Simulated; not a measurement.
# How long does CCSD(T) take for Al2BHCl2?

Al2BHCl2 has 6 atoms, and is taken here as neutral and with spin multiplicity 3, which need not be its ground state. A run at the CCSD(T)/def2-SVP level (91 basis functions) finished in 12 s, on 1 thread of an Intel Xeon 6975P-C (Granite Rapids).

Neighbour distances: Al–Cl 2.11 to 2.71 Å, Al–Al 3.02 Å, Al–B 2.03 to 2.12 Å, B–H 1.19 Å. Single points, run with an electronic-structure code. Settings: unrestricted. Each run used 1 thread of an Intel Xeon 6975P-C (Granite Rapids).

| Method | Basis | Energy (hartree) | Correlation energy (hartree) | Dipole (D) | Wall time | Notes |
| --- | --- | --- | --- | --- | --- | --- |
| PBE0 | def2-TZVPD (224 functions) | −1430.26756 | – | 2.23 | 23 s | also forces |
| MP2 | def2-TZVPP (213 functions) | −1428.81705 | −0.58424 | – | 14 s | 21 frozen orbitals |
| CCSD(T) | def2-SVP (91 functions) | −1428.22126 | −0.49851 | – | 12 s | 21 frozen orbitals |

No ratio to PBE0/def2-TZVPD is drawn for MP2/def2-TZVPP or CCSD(T)/def2-SVP, since the runs differ in settings.

Another geometry was used too. Neighbour distances: Al–Cl 2.05 to 2.33 Å, Al–Al 2.92 Å, Al–B 2.00 to 2.07 Å, B–H 1.17 Å. Single point, computed with an electronic-structure code. Settings: def2-SVP (91 functions); unrestricted; no search from other starts. r²SCAN-D4 took 3.9 s on 1 thread of an Intel Xeon 6975P-C (Granite Rapids). Result: energy −1430.19178 hartree.

The CCSD(T)/def2-SVP run was launched with `dft run input.yaml --threads 1 --pin off --max-ram 2610MiB --events-out events.jsonl --progress --plain --runs-dir runs`.

Times are wall-clock times, each measured once on a host shared with other jobs, which makes it rough. The program was a development build of December 2026, and later builds may differ in speed. Unless noted, its times include a search for a lower state from other starts. Results belong to these settings; their convergence is not shown here.
